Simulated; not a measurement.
# MnCu2: results and run times by method

MnCu2 has 3 atoms, and is taken here as neutral and with spin multiplicity 6, which need not be its ground state. A run at the CCSD(T)/def2-TZVP level (135 basis functions) finished in 15 s, on 4 threads of an Arm Neoverse V2, building on an earlier run.

Neighbour distances: Mn–Cu 2.38 Å. Single points, computed with an electronic-structure code. Settings: def2-TZVP (135 functions); unrestricted; no search from other starts; started from an earlier run. Each run used 4 threads of an Arm Neoverse V2.

| Method | Energy (hartree) | Correlation energy (hartree) | Wall time | Notes |
| --- | --- | --- | --- | --- |
| PBE-D4 | −4431.35533 | – | 2.7 s |  |
| B97M-V | −4431.12087 | – | 9.5 s |  |
| r²SCAN-D4 | −4432.01761 | – | 7.0 s |  |
| HF | −4427.70564 | – | 2.5 s |  |
| BHLYP-D4 | −4431.91670 | – | 4.4 s |  |
| HSE06-D4 | −4431.34720 | – | 3.9 s |  |
| PBE0-D4 | −4431.35886 | – | 4.3 s |  |
| RPA@PBE | −4429.18284 | −1.66537 | 4.2 s | 23 frozen orbitals |
| CCSD(T) | −4428.86676 | −1.16112 | 15 s | 23 frozen orbitals |

No ratio to PBE-D4 is drawn for the higher levels, because of different settings or a start from an earlier run.

The CCSD(T) run was launched with `dft run in.yaml --threads 4 --pin off --events-out ev --progress --plain --max-ram 3916MiB`.

Each time is the wall time of a single run on a host shared with other jobs, which makes it rough. The times of the program are those of a development build of December 2026. Results belong to these settings; their convergence is not shown here.
